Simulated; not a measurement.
# What PBE and HSE06 cost for Hf7GaHO16

The system is a supercell of composition Hf7GaHO16 with a charge of +1 per cell. A run at the HSE06 level (25 atoms, 1×1×1 shifted k mesh) took 37 s, on one NVIDIA H100 GPU and 2 threads of an AMD EPYC 7R13 (Zen 3), building on an earlier run.

Cell: 25 atoms, edges of 7.192, 7.352 and 7.330 Å, angles of 58.7°, 60.8° and 60.5°, 10.95 Å³ per atom. Single points with forces, run with an electronic-structure code. Settings: a 1×1×1 shifted k mesh; spin-polarised; total moment held. Each run used one NVIDIA H100 GPU and 2 threads of an AMD EPYC 7R13 (Zen 3).
- PBE (plane waves to 550 eV with PAW (an earlier set)): 4.0 s; gap 0.21 eV, largest force 0.015 eV/Å, net moment 1.00 μB
- r²SCAN (plane waves to 500 eV with PAW (an earlier set)): 6.1 s; gap 0.31 eV, largest force 0.455 eV/Å, net moment 1.00 μB
- HSE06 (plane waves to 420 eV with PAW (an earlier set); started from an earlier run; also populations, field gradients and analysis of states): 37 s; gap 1.03 eV, largest force 0.735 eV/Å, net moment 1.00 μB

No ratio to PBE is drawn for r²SCAN or HSE06, since the runs differ in settings. At one k point in this cell, the results of HSE06 may be off.

Times are wall-clock times, each measured once on a shared host, where other jobs can slow it. Other jobs may have used the GPU too. The program was a development build of December 2026, and later builds may differ in speed. With spin, its times can include a search for a lower state. Gaps lie between the cell's highest filled and lowest empty level on the k mesh. The 1×1×1 mesh is coarse, and a denser one would cost more. The results hold for the settings shown, and need not be converged.
